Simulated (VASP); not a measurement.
# AuCN at 2 levels of theory: results, times and hardware

The system is a periodic cell of composition AuCN. A run at the r²SCAN level (3 atoms, 5×5×3 k mesh) finished in 2.0 min in VASP, with 1 MPI rank on an AMD EPYC (Zen 5).

Cell: 3 atoms, edges of 3.395, 3.395 and 5.080 Å, angles of 90°, 90° and 120°, 16.90 Å³ per atom. Single points with forces and stress, run with VASP 6.6.1. Settings: a 5×5×3 k mesh; no spin polarisation. Hardware for each run: 1 MPI rank on an AMD EPYC (Zen 5).

| Method | Basis | Gap (eV) | Pressure (GPa) | Largest force (eV/Å) | Wall time | Notes |
| --- | --- | --- | --- | --- | --- | --- |
| PBE | PAW (Au, C, N), 600 eV | 2.35 | 1.1 | 0.972 | 26 s |  |
| r²SCAN | PAW (Au, C, N), 660 eV | 2.64 | −1.4 | 1.611 | 2.0 min | also fields on a grid |

No cost ratio is given, since the runs differ in settings. The forces show that the atoms are well away from equilibrium. The time of r²SCAN includes a first step with PBE, which took 26 s.

Each step of the r²SCAN run was launched with `mpirun -np 1 vasp_std > vasp.out`.

Each time is the wall time of a single run on a shared host, where other jobs can slow it. Gaps are read on the k mesh, which can miss the band edges. Results belong to these settings; their convergence is not shown here.
